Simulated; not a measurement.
# What r²SCAN and CCSD(T) cost for CH7FNSi

CH7FNSi (SMILES C[SiH]([NH3+])F) has 11 atoms, and is taken here with a charge of +1 and with spin multiplicity 1. A run at the CCSD(T)/def2-SVP level (95 basis functions) finished in 9.6 s, on 2 threads of an Intel Xeon at 2.5 GHz (Skylake/Cascade Lake). Every run below took under a minute.

Neighbour distances include: Si–F 1.60 Å, Si–N 1.91 Å, Si–C 1.83 Å, Si–H 1.47 Å. Single points, run with an electronic-structure code. Hardware for each run: 2 threads of an Intel Xeon at 2.5 GHz (Skylake/Cascade Lake).
- PBE0 (def2-TZVPD, 220 functions; also forces): 14 s; energy −486.02197 hartree, HOMO–LUMO gap 9.46 eV
- MP2 (def2-TZVPP, 233 functions; 8 frozen orbitals): 11 s; energy −485.50779 hartree, correlation energy −0.76326 hartree
- CCSD(T) (def2-SVP, 95 functions; 8 frozen orbitals): 9.6 s; energy −485.05296 hartree, correlation energy −0.65932 hartree

No ratio to PBE0/def2-TZVPD is drawn for MP2/def2-TZVPP or CCSD(T)/def2-SVP, since the runs differ in settings.

Another geometry was used too. Neighbour distances include: Si–F 1.59 Å, Si–N 1.94 Å, Si–C 1.87 Å, Si–H 1.44 Å. Single point, run with an electronic-structure code. Settings: def2-SVP (95 functions); no search from other starts. r²SCAN-D4 took 2.7 s on 2 threads of an Intel Xeon at 2.5 GHz (Skylake/Cascade Lake). Result: energy −485.88157 hartree.

The CCSD(T)/def2-SVP run was launched with `dft run input.yaml --threads 2 --pin off --max-ram 4350MiB --events-out events.jsonl --progress --plain --runs-dir runs`.

Each time is the wall time of a single run on a shared host, where other jobs can slow it. The program was a development build of December 2026, and later builds may differ in speed. Unless noted, its times include a search for a lower state from other starts. Results belong to these settings; their convergence is not shown here.
